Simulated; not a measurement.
Timings for C6H7Cl: r²SCAN, CCSD(T) and more

C6H7Cl (SMILES ClC1C=CC=CC1) has 14 atoms, and is taken here as neutral and with spin multiplicity 1. A run at the CCSD(T)/def2-SVP level (137 basis functions) needed 53 s, on 2 threads of an Arm Neoverse V1. Every run below took under a minute.

Neighbour distances: C–Cl 1.82 Å, C–C 1.35 to 1.53 Å, C–H 1.09 to 1.11 Å. Single points, run with an electronic-structure code. Each one ran with 2 threads of an Arm Neoverse V1.

Method   Basis                       Energy (hartree)  Correlation energy (hartree)  Wall time  Notes
MP2      def2-TZVPP (326 functions)  −692.00183        −1.15648                      22 s       11 frozen orbitals
CCSD(T)  def2-SVP (137 functions)    −691.46797        −1.03326                      53 s       11 frozen orbitals

No ratio is drawn from the two times, since the runs differ in settings.

Another geometry was used too. Neighbour distances: C–Cl 1.80 Å, C–C 1.33 to 1.53 Å, C–H 1.08 to 1.10 Å. Single point, run with an electronic-structure code. Settings: def2-SVP (137 functions); no search from other starts. r²SCAN-D4 took 4.2 s on 2 threads of an Arm Neoverse V1. Result: energy −692.53283 hartree, HOMO–LUMO gap 3.75 eV.

The CCSD(T)/def2-SVP run was launched with:
    dft run input.yaml --threads 2 --pin off --max-ram 5220MiB --events-out events.jsonl --progress --plain --runs-dir runs

Each time is the wall time of a single run on a host shared with other jobs, which makes it rough. The times of the program are those of a development build of December 2026. Unless noted, its times include a search for a lower state from other starts. Results belong to these settings; their convergence is not shown here.
